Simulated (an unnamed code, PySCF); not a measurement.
Timings for C3H6FNO: r²SCAN, CCSD(T) and more

C3H6FNO (SMILES NC(=O)CCF) has 12 atoms, and is taken here as neutral and with spin multiplicity 1. A run at the CCSD(T)/def2-SVP level (114 basis functions) took 18 s in the unnamed code, on 2 threads of an Intel Xeon Platinum 8259CL (Cascade Lake).

Neighbour distances include: C–F 1.40 Å, C–O 1.22 Å, C–N 1.36 Å, C–C 1.51 to 1.53 Å. Single points, computed with the unnamed code. Each one ran with 2 threads of an Intel Xeon Platinum 8259CL (Cascade Lake).

Method   Basis                       Energy (hartree)  Correlation energy (hartree)  Wall time  Notes
MP2      def2-TZVPP (270 functions)  −347.19608        −1.18619                      9.3 s      6 frozen orbitals
CCSD(T)  def2-SVP (114 functions)    −346.60927        −1.01010                      18 s       6 frozen orbitals

No ratio is drawn from the two times, since the runs differ in settings.

Another geometry was used too. Neighbour distances include: C–F 1.37 Å, C–O 1.21 Å, C–N 1.35 Å, C–C 1.52 Å. NMR calculation with field gradients and fields on a grid, run with PySCF 2.14.0 (with in-house routines). Settings: pcSseg-1 (132 functions); density fitting; WP04. Result: mean C shielding 76.5 ppm, mean H shielding 27.92 ppm, HOMO–LUMO gap 7.01 eV.

Another geometry was used too. Neighbour distances include: C–F 1.38 Å, C–O 1.21 Å, C–N 1.35 Å, C–C 1.52 to 1.53 Å. Single point, computed with the unnamed code. Settings: def2-SVP (114 functions); no search from other starts. r²SCAN-D4 took 2.8 s on 2 threads of an Intel Xeon Platinum 8259CL (Cascade Lake). Result: energy −347.32284 hartree.

The CCSD(T)/def2-SVP run was launched with:
    dft run input.yaml --threads 2 --pin off --max-ram 4350MiB --events-out events.jsonl --progress --plain --runs-dir runs

Times are wall-clock times, each measured once on a shared host, where other jobs can slow it. The times of the unnamed code are those of a development build of December 2026. Unless noted, its times include a search for a lower state from other starts. Results belong to these settings; their convergence is not shown here.
